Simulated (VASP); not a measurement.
# Timings for RaSe: PBE, HSE06 and more

The system is a crystal of composition RaSe. A run at the HSE06 level (2 atoms, 4×4×4 k mesh) needed 3.8 min in VASP, with 1 MPI rank on an Intel Xeon. Every run below took under five minutes.

Cell: 2 atoms, space group Fm-3m, edges of 4.849 Å, angles of 60°, 40.30 Å³ per atom. Single points, computed with VASP 6.6.1. Settings: no spin polarisation.
- PBE (plane waves to 500 eV with PAW (Ra_sv, Se); 6×6×6 mesh): 19 s with 1 MPI rank on an AMD EPYC (Zen 5); gap 2.24 eV, pressure 0.0 GPa
- r²SCAN (plane waves to 550 eV with PAW (Ra_sv, Se); 8×8×8 mesh): 2.7 min with 1 MPI rank on an Intel Xeon; gap 2.62 eV, pressure −0.2 GPa
- HSE06 (plane waves to 400 eV with PAW (Ra_sv, Se); 4×4×4 mesh): 3.8 min with 1 MPI rank on an Intel Xeon; gap 3.07 eV, pressure −0.6 GPa

No ratio to PBE is drawn for r²SCAN or HSE06, since the runs differ in hardware and settings. The times of r²SCAN and HSE06 include a first step with PBE, which took 32 s and 9.3 s.

Each step of the HSE06 run was launched with `mpirun -np 1 vasp_std > vasp.out`.

Times are wall-clock times, each measured once on a shared host, where other jobs can slow it. Gaps are read on the k mesh, which can miss the band edges. The results hold for the settings shown, and need not be converged.
